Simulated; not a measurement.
# The cost of calculations on C2O2

C2O2 (SMILES O1[C]2O[C-]12) has 4 atoms, and is taken here with a charge of −1 and with spin multiplicity 2. A run at the r²SCAN-D4/def2-SVPD level (86 basis functions) took 4.2 s, on 1 thread of an Intel Xeon at 2.5 GHz (Skylake/Cascade Lake). Every run below took under ten seconds.

Neighbour distances: C–O 1.45 Å, C–C 1.59 Å. Single points, computed with an electronic-structure code. Settings: unrestricted. Each one ran with 1 thread of an Intel Xeon at 2.5 GHz (Skylake/Cascade Lake).

| Method | Basis | Energy (hartree) | Wall time | Notes |
| --- | --- | --- | --- | --- |
| r²SCAN-D4 | def2-SVPD (86 functions) | −226.18917 | 4.2 s | no search from other starts |
| HF | STO-3G (20 functions) | −222.14504 | 0.53 s |  |

No ratio is drawn from the two times, since the runs differ in settings.

The r²SCAN-D4/def2-SVPD run was launched with `dft run input.yaml --threads 1 --pin off --max-ram 2610MiB --events-out events.jsonl --progress --plain --runs-dir runs`.

Times are wall-clock times, each measured once on a shared host, where other jobs can slow it. The times of the program are those of a development build of December 2026. Unless noted, its times include a search for a lower state from other starts. Results belong to these settings; their convergence is not shown here.
